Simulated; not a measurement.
WO5: results and run times by method

WO5 has 6 atoms, and is taken here as neutral and with spin multiplicity 3, which need not be its ground state. A run at the PBE0-D4/def2-SVPD level (150 basis functions) needed 5.6 s, on 4 threads of an AMD EPYC 9R45 (Zen 5). Every run below took under a minute.

Neighbour distances: W–O 1.70 to 2.11 Å, O–O 1.31 Å. Single points, computed with an electronic-structure code. Settings: unrestricted; core potential. Each run used 4 threads of an AMD EPYC 9R45 (Zen 5).

Method     Basis                      Energy (hartree)  Wall time  Notes
LDA        def2-TZVPPD                −440.65210        5.9 s
PBE-D4     def2-TZVPPD                −443.08146        10 s
r²SCAN-D4  def2-TZVPPD                −443.26035        20 s
B3LYP-D4   def2-TZVPPD                −443.40158        13 s
PBE0-D4    def2-SVPD (150 functions)  −442.50468        5.6 s
ωB97M-V    def2-TZVPPD                −443.17828        32 s
B2PLYP     def2-TZVPPD                −443.04052        18 s       5 frozen orbitals

No ratio to PBE-D4/def2-TZVPPD is drawn for the higher levels, because of different settings or searches for a lower state.

The PBE0-D4/def2-SVPD run was launched with:
    dft run input.yaml --threads 4 --pin off --max-ram 10240MiB --backend cpu --events-out ev --progress --plain --runs-dir out

Times are wall-clock times, each measured once on a host shared with other jobs, which makes it rough. The times of the program are those of a development build of December 2026. Unless noted, its times include a search for a lower state from other starts. The results hold for the settings shown, and need not be converged.
